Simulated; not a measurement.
# C2H7FGaNO at 11 levels of theory: results, times and hardware

C2H7FGaNO (SMILES CC(F)[O][GaH][NH2]) has 13 atoms, and is taken here as neutral and with spin multiplicity 1. A run at the CCSD(T)/def2-TZVPP level (301 basis functions) needed 20 s, on one NVIDIA H100 GPU and 2 threads of an AMD EPYC 7R13 (Zen 3).

Neighbour distances include: Ga–O 1.81 Å, Ga–N 1.80 Å, C–F 1.41 Å, C–O 1.36 Å. Single points, computed with an electronic-structure code. Hardware for each run: one NVIDIA H100 GPU and 2 threads of an AMD EPYC 7R13 (Zen 3).

| Method | Basis | Energy (hartree) | Correlation energy (hartree) | HOMO–LUMO gap (eV) | Dipole (D) | Wall time | Notes |
| --- | --- | --- | --- | --- | --- | --- | --- |
| LDA | def2-TZVPP (301 functions) | −2229.89219 | – | 4.85 | – | 6.0 s |  |
| BLYP-D4 | def2-TZVPP (301 functions) | −2235.29226 | – | 4.89 | – | 13 s |  |
| B97M-V | def2-TZVPP (301 functions) | −2234.84977 | – | 5.38 | – | 6.5 s |  |
| r²SCAN-D4 | def2-TZVPP (301 functions) | −2235.12250 | – | 5.53 | 1.53 | 4.4 s | also forces |
| BHLYP-D4 | def2-TZVPP (301 functions) | −2235.11444 | – | 9.19 | – | 5.5 s |  |
| HSE06-D4 | def2-TZVPP (301 functions) | −2234.68695 | – | 6.37 | – | 4.8 s |  |
| PBE0-D4 | def2-TZVPP (301 functions) | −2234.70304 | – | 7.15 | – | 7.5 s |  |
| B2PLYP | def2-TZVPP (301 functions) | −2234.70394 | – | – | – | 5.5 s | 14 frozen orbitals |
| MP2 | def2-QZVPP (584 functions) | −2233.65581 | −1.60118 | – | – | 9.5 s | 14 frozen orbitals |
| RPA@PBE | def2-TZVPP (301 functions) | −2233.90233 | −1.99346 | – | – | 7.0 s | 14 frozen orbitals |
| CCSD(T) | def2-TZVPP (301 functions) | −2233.34617 | −1.34666 | – | – | 20 s | 14 frozen orbitals |

No ratio to LDA/def2-TZVPP is drawn for the higher levels, because of different settings or a GPU on a shared host.

The CCSD(T)/def2-TZVPP run was launched with `dft run in.yaml --threads 2 --pin off --events-out ev --progress --plain --max-ram 32768MiB --backend cuda --devices 0, --max-vram 18GiB`.

Each time is the wall time of a single run on a host shared with other jobs, which makes it rough. Other jobs may have used the GPU too. The times of the program are those of a development build of December 2026. Unless noted, its times include a search for a lower state from other starts. The results hold for the settings shown, and need not be converged.
